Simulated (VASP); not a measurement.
# How long does r²SCAN take for RbNa3Te2?

The system is a crystal of composition RbNa3Te2. A run at the r²SCAN level (6 atoms, 6×6×4 k mesh) took 9.4 min in VASP, with 1 MPI rank on an Intel Xeon.

Cell: 6 atoms, space group P-3m1, edges of 5.217, 5.217 and 8.490 Å, angles of 90°, 90° and 120°, 33.36 Å³ per atom. Single points with forces, stress and fields on a grid, computed with VASP 6.6.1. Settings: a 6×6×4 k mesh; no spin polarisation.
- PBE (plane waves to 520 eV with PAW (Na_pv, Rb_sv, Te)): 3.7 min with 1 MPI rank on an Intel Xeon Platinum 8259CL (Cascade Lake); gap 1.74 eV, pressure 0.5 GPa, largest force 0.007 eV/Å
- r²SCAN (plane waves to 550 eV with PAW (Na_pv, Rb_sv, Te)): 9.4 min with 1 MPI rank on an Intel Xeon; gap 2.38 eV, pressure 0.0 GPa, largest force 0.061 eV/Å

No ratio is drawn from the two times, since the runs differ in hardware and settings. The time of r²SCAN includes a first step with PBE, which took 2.5 min.

Each step of the r²SCAN run was launched with `mpirun -np 1 vasp_std > vasp.out`.

Times are wall-clock times, each measured once on a shared host, where other jobs can slow it. Gaps are read on the k mesh, which can miss the band edges. Results belong to these settings; their convergence is not shown here.
